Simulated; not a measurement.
Timings for KSiHS: r²SCAN, CCSD(T) and more

KSiHS (SMILES [SiH]1=[S+][K-]1) has 4 atoms, and is taken here as neutral and with spin multiplicity 1. A run at the CCSD(T)/def2-TZVPP level (131 basis functions) finished in 11 s, on 1 thread of an Intel Xeon 6975P-C (Granite Rapids). Every run below took under a minute.

Neighbour distances: K–S 2.98 Å, K–Si 3.13 Å, Si–S 2.08 Å, Si–H 1.53 Å. Single points, run with an electronic-structure code. Each run used 1 thread of an Intel Xeon 6975P-C (Granite Rapids).

Method   Basis                       Energy (hartree)  Correlation energy (hartree)  HOMO–LUMO gap (eV)  Dipole (D)  Wall time  Notes
PBE0     def2-TZVPD (134 functions)  −1287.83628       –                             3.46                9.51        4.2 s      also forces
CCSD(T)  def2-TZVPP (131 functions)  −1286.76376       −0.50635                      –                   –           11 s       15 frozen orbitals

No cost ratio is given, since the runs differ in settings.

Another geometry was used too. Neighbour distances: K–S 2.88 Å, K–Si 3.02 Å, Si–S 2.04 Å, Si–H 1.49 Å. Single point, computed with an electronic-structure code. Settings: def2-SVP (65 functions); no search from other starts. r²SCAN-D4 took 1.3 s on 1 thread of an Intel Xeon 6975P-C (Granite Rapids). Result: energy −1287.86503 hartree.

The CCSD(T)/def2-TZVPP run was launched with:
    dft run input.yaml --threads 1 --pin off --max-ram 2610MiB --events-out events.jsonl --progress --plain --runs-dir runs

Each time is the wall time of a single run on a shared host, where other jobs can slow it. The program was a development build of December 2026, and later builds may differ in speed. Unless noted, its times include a search for a lower state from other starts. Results belong to these settings; their convergence is not shown here.
